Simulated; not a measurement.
# How long does r²SCAN take for CH6AlBGe?

CH6AlBGe has 10 atoms, and is taken here as neutral and with spin multiplicity 1. A run at the r²SCAN-D4/def2-SVP level (108 basis functions) needed 1.1 s, on 2 threads of an Intel Xeon 6975P-C (Granite Rapids). Every run below took under ten seconds.

Neighbour distances include: Al–Ge 2.59 Å, Ge–C 2.14 Å, B–Ge 2.37 Å, Al–B 2.15 Å. Single points, run with an electronic-structure code. Each run used 2 threads of an Intel Xeon 6975P-C (Granite Rapids).

| Method | Basis | Energy (hartree) | HOMO–LUMO gap (eV) | Wall time | Notes |
| --- | --- | --- | --- | --- | --- |
| r²SCAN-D4 | def2-SVP (108 functions) | −2385.43750 | 1.42 | 1.1 s | no search from other starts |
| HF | STO-3G (43 functions) | −2355.90751 | – | 0.18 s |  |

No ratio is drawn from the two times, since the runs differ in settings.

The r²SCAN-D4/def2-SVP run was launched with `dft run input.yaml --threads 2 --pin off --max-ram 4350MiB --events-out events.jsonl --progress --plain --runs-dir runs`.

Each time is the wall time of a single run on a shared host, where other jobs can slow it. The times of the program are those of a development build of December 2026. Unless noted, its times include a search for a lower state from other starts. Results belong to these settings; their convergence is not shown here.
